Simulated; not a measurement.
# What r²SCAN and CCSD(T) cost for C4H5NS2

C4H5NS2 (SMILES Nc1csc(S)c1) has 12 atoms, and is taken here as neutral and with spin multiplicity 1. A run at the CCSD(T)/def2-SVP level (131 basis functions) took 41 s, on 2 threads of an Arm Neoverse V1. Every run below took under a minute.

Neighbour distances include: C–S 1.72 to 1.76 Å, C–N 1.39 Å, C–C 1.37 to 1.43 Å, S–H 1.35 Å. Single points, run with an electronic-structure code. Each one ran with 2 threads of an Arm Neoverse V1.
- MP2 (def2-TZVPP, 309 functions; 15 frozen orbitals): 19 s; energy −1005.16685 hartree, correlation energy −1.19653 hartree
- CCSD(T) (def2-SVP, 131 functions; 15 frozen orbitals): 41 s; energy −1004.49985 hartree, correlation energy −1.04559 hartree

No cost ratio is given, since the runs differ in settings.

Another geometry was used too. Neighbour distances include: C–S 1.73 to 1.76 Å, C–N 1.38 Å, C–C 1.36 to 1.42 Å, S–H 1.33 Å. Single point, computed with an electronic-structure code. Settings: def2-SVP (131 functions); no search from other starts. r²SCAN-D4 took 4.2 s on 2 threads of an Arm Neoverse V1. Result: energy −1005.97823 hartree, HOMO–LUMO gap 3.88 eV.

The CCSD(T)/def2-SVP run was launched with `dft run input.yaml --threads 2 --pin off --max-ram 5220MiB --events-out events.jsonl --progress --plain --runs-dir runs`.

Times are wall-clock times, each measured once on a host shared with other jobs, which makes it rough. The program was a development build of December 2026, and later builds may differ in speed. Unless noted, its times include a search for a lower state from other starts. Results belong to these settings; their convergence is not shown here.
